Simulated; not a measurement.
# Timings for Na2H10SO5: PBE and r²SCAN

The system is a periodic cell of composition Na2H10SO5. A run at the r²SCAN level (36 atoms, 4×4×3 k mesh) needed 96 s, on 1 thread of an Arm Neoverse V1. Every run below took under five minutes.

Cell: 36 atoms, space group Cmcm, edges of 7.101, 7.101 and 8.710 Å, angles of 90°, 90° and 125.7°, 9.91 Å³ per atom. Single points with forces, stress, populations and field gradients, run with an electronic-structure code. Settings: a 4×4×3 k mesh; no spin polarisation. Each run used 1 thread of an Arm Neoverse V1.
- PBE (plane waves to 420 eV with PAW): 54 s; gap 3.36 eV, pressure 0.0 GPa, largest force 0.101 eV/Å
- r²SCAN (plane waves to 500 eV with PAW): 96 s; gap 3.77 eV, pressure −2.6 GPa, largest force 0.521 eV/Å

No cost ratio is given, since the runs differ in settings.

The r²SCAN run was launched with `dft run input.yaml --threads 1 --pin off --max-ram 2560MiB --backend cpu --events-out ev --progress --plain --runs-dir out`.

Times are wall-clock times, each measured once on a shared host, where other jobs can slow it. The times of the program are those of a development build of December 2026. Gaps are read on the k mesh, which can miss the band edges. The results hold for the settings shown, and need not be converged.
